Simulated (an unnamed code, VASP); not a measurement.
# The cost of calculations on Mo9Se2S16

The system is a slab of composition Mo9Se2S16. A run at the HSE06 level (27 atoms, 2×2×1 k mesh) took 57 s in the unnamed code, on one NVIDIA GB300 GPU and 8 threads of an Arm Neoverse V2.

Cell: 27 atoms, edges of 9.459, 9.459 and 18.000 Å, angles of 90°, 90° and 120°. Single point with forces, populations and analysis of states, run with the unnamed code. Settings: plane waves to 420 eV with PAW; a 2×2×1 k mesh; no spin polarisation. HSE06 took 57 s on one NVIDIA GB300 GPU and 8 threads of an Arm Neoverse V2. Result: gap 2.26 eV, largest force 0.181 eV/Å.

The cell is the same as above. Single point with forces, stress and fields on a grid, run with VASP 6.6.1. Settings: plane waves to 400 eV with PAW (Mo_sv, S, Se); a 3×3×1 k mesh; no spin polarisation; PBEsol. Result: gap 1.78 eV, largest force 0.047 eV/Å.

The HSE06 run was launched with `dft run in.yaml --threads 8 --pin off --max-ram 118750MiB --runs-dir r --events-out ev --progress --plain --backend cuda --devices 0,`.

Times are wall-clock times, each measured once on a host shared with other jobs, which makes it rough. Other jobs may have used the GPU too. The unnamed code was a development build of December 2026, and later builds may differ in speed. Gaps lie between the cell's highest filled and lowest empty level on the k mesh. The results hold for the settings shown, and need not be converged.
